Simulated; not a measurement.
# How long does CCSDT(Q) take for CHGaN?

CHGaN has 4 atoms, and is taken here as neutral and with spin multiplicity 4, which need not be its ground state. A run at the CCSDT(Q)/cc-pVDZ level (60 basis functions) needed 77 s, on 1 thread of an Arm Neoverse V1.

Neighbour distances: Ga–N 2.36 Å, Ga–C 1.94 Å, C–N 1.25 Å, C–H 1.10 Å. Single points, computed with an electronic-structure code.

| Method | Basis | Energy (hartree) | Correlation energy (hartree) | Wall time | Hardware | Notes |
| --- | --- | --- | --- | --- | --- | --- |
| PBE | cc-pVDZ (60 functions) | −2017.70793 | – | 5.5 s | 1 thread, Arm Neoverse V1 | unrestricted |
| r²SCAN | cc-pVDZ (60 functions) | −2018.05049 | – | 12 s | 1 thread, Arm Neoverse V1 | unrestricted |
| HF | cc-pVDZ (60 functions) | −2015.99680 | – | 3.2 s | 1 thread, Arm Neoverse V1 | unrestricted |
| B3LYP | cc-pVDZ (60 functions) | −2018.15555 | – | 3.0 s | 1 thread, Arm Neoverse V1 | unrestricted |
| PBE0 | cc-pVDZ (60 functions) | −2017.74822 | – | 3.5 s | 1 thread, Arm Neoverse V1 | unrestricted |
| ωB97M-V | cc-pVDZ (60 functions) | −2017.97069 | – | 15 s | 1 thread, Arm Neoverse V1 | unrestricted |
| B2PLYP | cc-pVDZ (60 functions) | −2017.59890 | – | 10 s | 1 thread, Arm Neoverse V1 | 16 frozen orbitals; unrestricted |
| MP2 | 6-31G* (67 functions) | −2016.02436 | −0.29826 | 6.0 s | 1 thread, Arm Neoverse V1 | 16 frozen orbitals; restricted open-shell; density fitting |
| RPA@PBE | cc-pVDZ (60 functions) | −2016.44777 | −0.50720 | 7.5 s | 1 thread, Arm Neoverse V1 | 16 frozen orbitals; unrestricted |
| CCSD(T) | cc-pVDZ (60 functions) | −2016.32103 | −0.32423 | 15 s | 1 thread, Arm Neoverse V1 | 16 frozen orbitals; unrestricted |
| CCSD(T) | cc-pVTZ (117 functions) | −2016.48474 | −0.39195 | 23 s | 1 × NVIDIA H100 + 2 threads, AMD EPYC 7R13 (Zen 3) | 16 frozen orbitals; unrestricted; also forces |
| CCSDT(Q) | cc-pVDZ (60 functions) | −2016.32408 | −0.32728 | 77 s | 1 thread, Arm Neoverse V1 | 16 frozen orbitals; unrestricted |

No ratio to PBE/cc-pVDZ is drawn for the higher levels, because of different hardware or settings or searches for a lower state. ⟨S²⟩ of the unrestricted determinant reaches 3.94, against 3.75 for a pure spin state. CCSDT(Q)/cc-pVDZ lies 3.05 millihartree below CCSD(T)/cc-pVDZ. The T1 diagnostic reaches 0.051, so coupled cluster is less dependable here than usual.

The CCSDT(Q)/cc-pVDZ run was launched with `dft run in.yaml --threads 1 --pin off --events-out ev --progress --plain --max-ram 2393MiB`.

Each time is the wall time of a single run on a shared host, where other jobs can slow it. Other jobs may have used the GPU too. The program was a development build of December 2026, and later builds may differ in speed. Unless noted, its times include a search for a lower state from other starts. The results hold for the settings shown, and need not be converged.
